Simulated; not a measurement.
# The cost of calculations on BSn8O16

The system is a supercell of composition BSn8O16 with a charge of +3 per cell. A run at the HSE06 level (25 atoms, 1×1×1 shifted k mesh) finished in 19 s, on 8 threads of an Intel Xeon Platinum 8259CL (Cascade Lake), building on an earlier run.

Cell: 25 atoms, edges of 6.827, 6.827 and 6.476 Å, angles of 90°, 12.07 Å³ per atom. Single points with forces, run with an electronic-structure code. Settings: a 1×1×1 shifted k mesh; no spin polarisation. Each one ran with 8 threads of an Intel Xeon Platinum 8259CL (Cascade Lake).

| Method | Basis | Gap (eV) | Largest force (eV/Å) | Wall time | Notes |
| --- | --- | --- | --- | --- | --- |
| PBE | PAW (an earlier set), 550 eV | 2.89 | 0.014 | 3.4 s |  |
| r²SCAN | PAW (an earlier set), 500 eV | 3.51 | 0.112 | 4.1 s |  |
| HSE06 | PAW (an earlier set), 420 eV | 4.68 | 0.229 | 19 s | started from an earlier run; also populations and analysis of states |

No ratio to PBE is drawn for r²SCAN or HSE06, since the runs differ in settings.

The HSE06 run was launched with `dft run input.yaml --threads 8 --pin off --max-ram 19783MiB --backend cpu --events-out ev --progress --plain --runs-dir out`.

Each time is the wall time of a single run on a host shared with other jobs, which makes it rough. The program was a development build of December 2026, and later builds may differ in speed. Gaps lie between the cell's highest filled and lowest empty level on the k mesh. The 1×1×1 mesh is coarse, and a denser one would cost more. Results belong to these settings; their convergence is not shown here.
